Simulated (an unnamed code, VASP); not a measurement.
# Timings for PdGaH5: r²SCAN

The system is a crystal of composition PdGaH5. A relaxation of cell and atoms at the r²SCAN+rVV10 level (7 atoms, 8×8×8 k mesh) took 34 min in VASP, with 1 MPI rank on an Intel Xeon.

Starting cell: 7 atoms, space group Immm, edges of 4.764 Å, angles of 141.2°, 103.1° and 89.6°, 9.04 Å³ per atom. Relaxation of cell and atoms, computed with VASP 6.6.1. Settings: plane waves to 550 eV with PAW (Ga_d, H, Pd); an 8×8×8 k mesh; no spin polarisation. r²SCAN+rVV10 took 34 min with 1 MPI rank on an Intel Xeon. Result: relaxed volume 8.97 Å³/atom, no gap.

The time of r²SCAN+rVV10 includes a first relaxation with PBE, which took 5.1 min.

Starting cell: 7 atoms, space group Immm, edges of 5.040 Å, angles of 139.3°, 106.4° and 87.7°, 11.00 Å³ per atom. Relaxation of cell and atoms, run with the unnamed code. Settings: plane waves to 420 eV with PAW; an 8×8×8 k mesh; no spin polarisation; PBEsol. Result: relaxed volume 9.04 Å³/atom, no gap.

Each step of the r²SCAN+rVV10 run was launched with `mpirun -np 1 vasp_std > vasp.out`.

Times are wall-clock times, each measured once on a host shared with other jobs, which makes it rough. Results belong to these settings; their convergence is not shown here.
